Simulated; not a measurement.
C8H15GeN at 6 levels of theory: results, times and hardware

C8H15GeN has 25 atoms, and is taken here as neutral and with spin multiplicity 1. A run at the MP2/def2-SVP level (233 basis functions) finished in 11 s, on 4 threads of an Arm Neoverse V1, building on an earlier run.

Neighbour distances include: Ge–N 1.87 Å, Ge–C 1.95 to 1.96 Å, C–N 1.46 Å, C–C 1.35 to 1.53 Å. Single points, computed with an electronic-structure code. Settings: no search from other starts. Hardware for each run: 4 threads of an Arm Neoverse V1.

Method     Basis                      Energy (hartree)  Correlation energy (hartree)  HOMO–LUMO gap (eV)  Wall time  Notes
PBE-D4     def2-SVP (233 functions)   −2444.24414       –                             3.49                4.5 s      started from an earlier run
r²SCAN-D4  def2-TZVP (417 functions)  −2445.47393       –                             3.91                21 s       started from an earlier run
HF         6-31G (138 functions)      −2440.95265       –                             12.86               2.4 s
B3LYP-D4   6-31G (138 functions)      −2445.23241       –                             5.34                4.7 s
PBE0-D4    def2-SVP (233 functions)   −2444.34981       –                             5.82                10 s       started from an earlier run
MP2        def2-SVP (233 functions)   −2442.38441       −1.48658                      –                   11 s       18 frozen orbitals; started from an earlier run

With matching settings and hardware, B3LYP-D4/6-31G took about 1.9 times as long as HF/6-31G. No ratio to HF/6-31G is drawn for PBE0-D4/def2-SVP or MP2/def2-SVP, since the runs differ in settings.

The MP2/def2-SVP run was launched with:
    dft run in.yaml --threads 4 --pin off --events-out ev --progress --plain --max-ram 6963MiB

Times are wall-clock times, each measured once on a host shared with other jobs, which makes it rough. The times of the program are those of a development build of December 2026. The results hold for the settings shown, and need not be converged.
